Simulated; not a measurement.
# CHAuFI: results and run times by method

CHAuFI (SMILES F[CH+][Au-][I]) has 5 atoms, and is taken here as neutral and with spin multiplicity 3, which need not be its ground state. A run at the PBE0/def2-TZVPD level (188 basis functions) finished in 87 s, on 2 threads of an Arm Neoverse V1. Every run below took under five minutes.

Neighbour distances: Au–I 2.57 Å, Au–C 1.92 Å, C–F 1.30 Å, C–H 1.11 Å. Single point, computed with an electronic-structure code. Settings: def2-TZVPD (188 functions); unrestricted; core potential. PBE0 took 87 s on 2 threads of an Arm Neoverse V1. Result: energy −571.84627 hartree.

Another geometry was used too. Neighbour distances: Au–I 2.53 Å, Au–C 1.95 Å, C–F 1.31 Å, C–H 1.10 Å. Single point, computed with an electronic-structure code. Settings: def2-SVP (91 functions); unrestricted; no search from other starts; core potential. r²SCAN-D4 took 6.0 s on 2 threads of an Arm Neoverse V1. Result: energy −571.91112 hartree.

The PBE0/def2-TZVPD run was launched with `dft run input.yaml --threads 2 --pin off --max-ram 4350MiB --events-out events.jsonl --progress --plain --runs-dir runs`.

Each time is the wall time of a single run on a host shared with other jobs, which makes it rough. The times of the program are those of a development build of December 2026. Unless noted, its times include a search for a lower state from other starts. Results belong to these settings; their convergence is not shown here.
